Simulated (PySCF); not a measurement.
# What revPBE and ωB97X cost for Pt2O2

Pt2O2 has 4 atoms, and is taken here as neutral and with spin multiplicity 3, which need not be its ground state. A run at the ωB97X level (92 basis functions) took 7.2 s in PySCF, on 2 threads of an Arm Neoverse V1, building on an earlier run. Every run below took under ten seconds.

Neighbour distances: Pt–Pt 2.76 Å, Pt–O 1.97 Å. Single points with forces, run with PySCF 2.14.0. Settings: Pt def2-SVP with ECP60, O def2-SVP (92 functions); unrestricted; density fitting; started from an earlier run. Each run used 2 threads of an Arm Neoverse V1.
- revPBE: 5.1 s; energy −389.01970 hartree
- TPSS: 8.0 s; energy −388.87378 hartree
- r²SCAN: 7.1 s; energy −388.90746 hartree
- ωB97X: 7.2 s; energy −388.81173 hartree

No ratio to revPBE is drawn for TPSS, r²SCAN or ωB97X, because of a start from an earlier run.

The ωB97X run was launched with `OMP_NUM_THREADS=2 python run.py`.

Each time is the wall time of a single run on a host shared with other jobs, which makes it rough. The results hold for the settings shown, and need not be converged.
